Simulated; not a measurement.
# The cost of calculations on C2H9BO2S

C2H9BO2S has 15 atoms, and is taken here as neutral and with spin multiplicity 1. A run at the CCSD(T)/def2-TZVPP level (323 basis functions) took 9.0 s, on one NVIDIA H100 GPU and 2 threads of an AMD EPYC 7R13 (Zen 3).

Neighbour distances include: B–S 1.83 Å, C–O 1.41 Å, B–O 1.35 to 1.36 Å, S–H 1.34 Å. No bond of normal length joins C2H7BO2S and H2, which come within 2.85 Å. Single points, computed with an electronic-structure code.

| Method | Basis | Energy (hartree) | Correlation energy (hartree) | HOMO–LUMO gap (eV) | Wall time | Hardware | Notes |
| --- | --- | --- | --- | --- | --- | --- | --- |
| LDA | def2-TZVPP (323 functions) | −651.80420 | – | – | 3.1 s | 2 threads, AMD EPYC 7R13 (Zen 3) |  |
| PBE-D4 | def2-TZVPP (323 functions) | −654.83417 | – | – | 5.0 s | 2 threads, AMD EPYC 7R13 (Zen 3) |  |
| B97M-V | def2-TZVPP (323 functions) | −655.18389 | – | – | 16 s | 2 threads, AMD EPYC 7R13 (Zen 3) |  |
| r²SCAN-D4 | def2-TZVPP (323 functions) | −655.15055 | – | – | 7.5 s | 2 threads, AMD EPYC 7R13 (Zen 3) |  |
| HF | STO-3G (43 functions) | −645.37169 | – | – | 0.25 s | 2 threads, AMD EPYC 7R13 (Zen 3) |  |
| B3LYP-D4 | def2-TZVPP (323 functions) | −655.36854 | – | – | 6.0 s | 2 threads, AMD EPYC 7R13 (Zen 3) |  |
| PBE0-D4 | def2-TZVPP (323 functions) | −654.88744 | – | 8.14 | 7.0 s | 2 threads, AMD EPYC 7R13 (Zen 3) |  |
| ωB97M-V | def2-TZVPP (323 functions) | −655.18306 | – | – | 17 s | 2 threads, AMD EPYC 7R13 (Zen 3) |  |
| B2PLYP | def2-TZVPP (323 functions) | −654.98930 | – | – | 13 s | 2 threads, AMD EPYC 7R13 (Zen 3) | 10 frozen orbitals |
| MP2 | def2-QZVPP (625 functions) | −654.35214 | −1.20880 | – | 3.6 s | 1 × NVIDIA H100 + 2 threads, AMD EPYC 7R13 (Zen 3) | 10 frozen orbitals |
| RPA@PBE | def2-TZVPP (323 functions) | −654.89932 | −1.85121 | – | 13 s | 2 threads, AMD EPYC 7R13 (Zen 3) | 10 frozen orbitals |
| CCSD(T) | def2-TZVPP (323 functions) | −654.34609 | −1.22667 | – | 9.0 s | 1 × NVIDIA H100 + 2 threads, AMD EPYC 7R13 (Zen 3) | 10 frozen orbitals |

At the same numerical settings on the same kind of machine, ωB97M-V/def2-TZVPP took about 3.3 times as long as PBE-D4/def2-TZVPP, B2PLYP/def2-TZVPP about 2.6 times and RPA@PBE/def2-TZVPP about 2.5 times. No ratio to PBE-D4/def2-TZVPP is drawn for MP2/def2-QZVPP or CCSD(T)/def2-TZVPP, since the runs differ in hardware or settings.

Neighbour distances at the start include: B–S 1.88 Å, C–O 1.40 to 1.41 Å, B–O 1.38 Å, S–H 1.36 Å. No bond of normal length joins C2H7BO2S and H2, which come within 1.59 Å. Geometry optimisation, computed with an electronic-structure code. Settings: def2-TZVP (246 functions). PBE0-D4 took 46 s on one NVIDIA H100 GPU and 2 threads of an AMD EPYC 7R13 (Zen 3). Result: energy −654.88443 hartree, dipole 2.60 D.

The CCSD(T)/def2-TZVPP run was launched with `dft run in.yaml --threads 2 --pin off --events-out ev --progress --plain --max-ram 20480MiB --backend cuda --devices 0, --max-vram 18GiB`.

Times are wall-clock times, each measured once on a host shared with other jobs, which makes it rough. Other jobs may have used the GPU too. The times of the program are those of a development build of December 2026. Unless noted, its times include a search for a lower state from other starts. The results hold for the settings shown, and need not be converged.
